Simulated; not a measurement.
# Timings for ZrH2OClF3: revPBE and B3LYP

ZrH2OClF3 has 8 atoms, and is taken here as neutral and with spin multiplicity 1. A geometry optimisation at the B3LYP-D4/def2-SVP level (115 basis functions) needed 22 s, on 4 threads of an Arm Neoverse V1.

Neighbour distances at the start: Zr–F 1.90 to 1.91 Å, Zr–O 2.02 Å, Cl–H 1.33 Å, O–H 0.96 Å. No bond of normal length joins ZrHOF3 and HCl, which come within 2.20 Å. Geometry optimisation, computed with an electronic-structure code. Settings: def2-SVP (115 functions); core potential. B3LYP-D4 took 22 s on 4 threads of an Arm Neoverse V1. Result: energy −883.14648 hartree, dipole 3.41 D.

Neighbour distances at the start: Zr–F 1.90 to 1.91 Å, Zr–O 2.30 Å, Cl–H 1.32 Å, O–H 0.98 Å. No bond of normal length joins ZrHOF3 and HCl, which come within 2.26 Å. Geometry optimisation, run with an electronic-structure code. Settings: def2-SVP (115 functions); core potential. revPBE took 32 s on 2 threads of an AMD EPYC 7R43 (Zen 3). Result: energy −882.93317 hartree, dipole 3.21 D.

The B3LYP-D4 run was launched with `dft run input.yaml --threads 4 --pin off --max-ram 5120MiB --backend cpu --events-out ev --progress --plain --runs-dir out`.

Each time is the wall time of a single run on a host shared with other jobs, which makes it rough. The times of the program are those of a development build of December 2026. Unless noted, its times include a search for a lower state from other starts. The results hold for the settings shown, and need not be converged.
